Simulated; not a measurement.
# The cost of calculations on HfCl

HfCl has 2 atoms, and is taken here with a charge of +1 and with spin multiplicity 7, which need not be its ground state. A run at the CCSD(T)/def2-QZVPP level (151 basis functions) needed 91 s, on one NVIDIA H100 GPU and 2 threads of an AMD EPYC 7R13 (Zen 3). Every run below took under five minutes.

Neighbour distances: Hf–Cl 3.11 Å. Single points, run with an electronic-structure code. Settings: unrestricted; core potential.

| Method | Basis | Energy (hartree) | Correlation energy (hartree) | Wall time | Hardware | Notes |
| --- | --- | --- | --- | --- | --- | --- |
| PBE | def2-SVP (50 functions) | −507.15298 | – | 29 s | 1 thread, Arm Neoverse V1 |  |
| revPBE | def2-SVP (50 functions) | −507.29880 | – | 32 s | 1 thread, Arm Neoverse V1 |  |
| B97M-V | def2-SVP (50 functions) | −507.19968 | – | 1.8 min | 1 thread, Arm Neoverse V1 |  |
| r²SCAN | def2-SVP (50 functions) | −507.32084 | – | 55 s | 1 thread, Arm Neoverse V1 |  |
| HF | def2-SVP (50 functions) | −506.20540 | – | 3.6 s | 1 thread, Arm Neoverse V1 |  |
| B3LYP | def2-SVP (50 functions) | −507.34961 | – | 6.0 s | 1 thread, Arm Neoverse V1 |  |
| PBE0 | def2-SVP (50 functions) | −507.16146 | – | 5.5 s | 1 thread, Arm Neoverse V1 |  |
| ωB97M-V | def2-SVP (50 functions) | −507.20990 | – | 25 s | 1 thread, Arm Neoverse V1 |  |
| B2PLYP | def2-SVP (50 functions) | −507.00265 | – | 8.0 s | 1 thread, Arm Neoverse V1 | 9 frozen orbitals |
| RPA@PBE | def2-SVP (50 functions) | −506.45442 | −0.26159 | 35 s | 1 thread, Arm Neoverse V1 | 9 frozen orbitals |
| CCSD | def2-SVP (50 functions) | −506.46119 | −0.25580 | 2.1 min | 1 thread, Arm Neoverse V1 | no frozen orbitals |
| CCSD(T) | def2-SVP (50 functions) | −506.34519 | −0.13980 | 32 s | 1 thread, Arm Neoverse V1 | 9 frozen orbitals |
| CCSD(T) | def2-QZVPP (151 functions) | −506.60834 | −0.21180 | 91 s | 1 × NVIDIA H100 + 2 threads, AMD EPYC 7R13 (Zen 3) | 9 frozen orbitals |
| CCSDT(Q) | def2-SVP (50 functions) | −506.34589 | −0.14049 | 80 s | 1 thread, Arm Neoverse V1 | 9 frozen orbitals |

No ratio to PBE/def2-SVP is drawn for the higher levels, because of different hardware or settings or searches for a lower state. CCSDT(Q)/def2-SVP lies 0.70 millihartree below CCSD(T)/def2-SVP.

The CCSD(T)/def2-QZVPP run was launched with `dft run in.yaml --threads 2 --pin off --events-out ev --progress --plain --max-ram 24576MiB --backend cuda --devices 0, --max-vram 18GiB`.

Times are wall-clock times, each measured once on a host shared with other jobs, which makes it rough. Other jobs may have used the GPU too. The times of the program are those of a development build of December 2026. Unless noted, its times include a search for a lower state from other starts. Results belong to these settings; their convergence is not shown here.
